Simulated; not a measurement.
# How long does CCSD(T) take for Si3H5?

Si3H5 has 8 atoms, and is taken here with a charge of +1 and with spin multiplicity 1. A run at the CCSD(T)/def2-TZVPP level (196 basis functions) needed 22 s, on 2 threads of an Arm Neoverse V2. Every run below took under a minute.

Neighbour distances: Si–Si 2.22 Å, Si–H 1.48 to 1.49 Å. Single points, computed with an electronic-structure code. Settings: def2-TZVPP (196 functions). Each run used 2 threads of an Arm Neoverse V2.
- PBE-D4: 1.9 s; energy −870.71680 hartree
- r²SCAN-D4: 3.6 s; energy −871.07830 hartree
- B3LYP-D4: 2.4 s; energy −871.23610 hartree
- PBE0-D4: 2.5 s; energy −870.79715 hartree, HOMO–LUMO gap 4.29 eV
- ωB97M-V: 8.0 s; energy −871.07895 hartree
- CCSD(T) (15 frozen orbitals): 22 s; energy −869.81093 hartree, correlation energy −0.40898 hartree

On like hardware and at like settings, r²SCAN-D4 took about 2.0 times as long as PBE-D4, ωB97M-V about 4.3 times and CCSD(T) about 12 times.

The CCSD(T) run was launched with `dft run in.yaml --threads 2 --pin off --events-out ev --progress --plain --max-ram 4352MiB`.

Times are wall-clock times, each measured once on a host shared with other jobs, which makes it rough. The times of the program are those of a development build of December 2026. Unless noted, its times include a search for a lower state from other starts. Results belong to these settings; their convergence is not shown here.
